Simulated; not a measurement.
# The cost of calculations on C3H3LiSi

C3H3LiSi has 8 atoms, and is taken here as neutral and with spin multiplicity 1. A run at the r²SCAN-D4/def2-SVP level (84 basis functions) took 1.2 s, on 2 threads of an Arm Neoverse V2. Every run below took under ten seconds.

Neighbour distances include: Si–C 1.75 Å, Li–Si 2.59 Å, C–C 1.26 to 1.31 Å, Li–C 2.24 to 2.42 Å. Single points, run with an electronic-structure code. Each run used 2 threads of an Arm Neoverse V2.
- r²SCAN-D4 (def2-SVP, 84 functions; no search from other starts): 1.2 s; energy −412.67644 hartree
- HF (STO-3G, 32 functions): 0.10 s; energy −406.68695 hartree

No cost ratio is given, since the runs differ in settings.

The r²SCAN-D4/def2-SVP run was launched with `dft run input.yaml --threads 2 --pin off --max-ram 4350MiB --events-out events.jsonl --progress --plain --runs-dir runs`.

Times are wall-clock times, each measured once on a shared host, where other jobs can slow it. The times of the program are those of a development build of December 2026. Unless noted, its times include a search for a lower state from other starts. Results belong to these settings; their convergence is not shown here.
